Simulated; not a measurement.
The cost of calculations on Ge3O6

Ge3O6 has 9 atoms, and is taken here with a charge of −1 and with spin multiplicity 2. A run at the PBE0-D4/def2-TZVP level (330 basis functions) took 36 s, on 4 threads of an Arm Neoverse V2. Every run below took under a minute.

Neighbour distances: Ge–O 1.64 to 1.79 Å. Single points, run with an electronic-structure code. Settings: def2-TZVP (330 functions); unrestricted; no search from other starts. Each one ran with 4 threads of an Arm Neoverse V2.

Method     Energy (hartree)  Wall time  Notes
PBE-D4     −6681.36679       10 s       started from an earlier run
r²SCAN-D4  −6682.49949       23 s       started from an earlier run
PBE0-D4    −6681.46160       36 s

No ratio to PBE-D4 is drawn for r²SCAN-D4 or PBE0-D4, because of different settings or a start from an earlier run.

The PBE0-D4 run was launched with:
    dft run in.yaml --threads 4 --pin off --events-out ev --progress --plain --max-ram 6963MiB

Times are wall-clock times, each measured once on a host shared with other jobs, which makes it rough. The times of the program are those of a development build of December 2026. The results hold for the settings shown, and need not be converged.
